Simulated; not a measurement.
# Timings for Si22N: PBEsol and HSE06

The system is a supercell of composition Si22N with a charge of −1 per cell. A run at the HSE06 level (23 atoms, 1×1×1 shifted k mesh) took 17 s, on one NVIDIA H100 GPU and 4 threads of an AMD EPYC 7R13 (Zen 3). Every run below took under a minute.

Cell: 23 atoms, edges of 7.683, 7.683 and 11.525 Å, angles of 60°, 20.92 Å³ per atom. Single point with forces, populations and analysis of states, computed with an electronic-structure code. Settings: plane waves to 420 eV with PAW; a 1×1×1 shifted k mesh; no spin polarisation; symmetry off. HSE06 took 17 s on one NVIDIA H100 GPU and 4 threads of an AMD EPYC 7R13 (Zen 3). Result: gap 1.32 eV, largest force 0.200 eV/Å.

At one k point in this cell, the results of HSE06 may be off.

Starting cell: 23 atoms, edges of 7.683, 7.683 and 11.525 Å, angles of 60°, 20.92 Å³ per atom. Its atoms' positions may differ from those above. Relaxation of the atoms, computed with an electronic-structure code. Further output: populations. Settings: plane waves to 420 eV with PAW; a 1×1×1 shifted k mesh; no spin polarisation; symmetry off. PBEsol took 13 s on one NVIDIA H100 GPU and 4 threads of an AMD EPYC 7R13 (Zen 3). Result: gap 0.74 eV.

The HSE06 run was launched with `dft run in.yaml --threads 4 --pin off --max-ram 61750MiB --runs-dir r --events-out ev --progress --plain --backend cuda --devices 0, --max-vram 37GiB`.

Each time is the wall time of a single run on a shared host, where other jobs can slow it. Other jobs may have used the GPU too. The program was a development build of December 2026, and later builds may differ in speed. Gaps lie between the cell's highest filled and lowest empty level on the k mesh. The 1×1×1 mesh is coarse, and a denser one would cost more. The results hold for the settings shown, and need not be converged.
